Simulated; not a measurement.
Timings for SiH5O2Cl: PBE and PBE0

SiH5O2Cl has 9 atoms, and is taken here as neutral and with spin multiplicity 1. A geometry optimisation at the PBE0/6-31G* level (78 basis functions) took 2.0 min, on 1 thread of an Arm Neoverse V1. Every run below took under five minutes.

Neighbour distances at the start include: Si–Cl 2.08 Å, Si–O 1.64 to 1.67 Å, Si–H 1.47 Å, O–H 0.97 Å. No bond of normal length joins SiH3O2Cl and H2, which come within 2.22 Å. Geometry optimisation, run with an electronic-structure code. Settings: 6-31G* (78 functions). PBE0 took 2.0 min on 1 thread of an Arm Neoverse V1. Result: energy −902.77374 hartree, dipole 1.50 D.

Neighbour distances at the start include: Si–Cl 2.11 Å, Si–O 1.66 Å, Si–H 1.50 Å, O–H 0.97 Å. No bond of normal length joins SiH3O2Cl and H2, which come within 1.93 Å. Geometry optimisation, run with an electronic-structure code. Settings: def2-SVP (89 functions). PBE-D4 took 43 s on 2 threads of an Arm Neoverse V1. Result: energy −902.39785 hartree, dipole 1.71 D.

The PBE0/6-31G* run was launched with:
    dft run input.yaml --threads 1 --pin off --max-ram 2048MiB --backend cpu --events-out ev --progress --plain --runs-dir out

Each time is the wall time of a single run on a shared host, where other jobs can slow it. The times of the program are those of a development build of December 2026. Unless noted, its times include a search for a lower state from other starts. The results hold for the settings shown, and need not be converged.
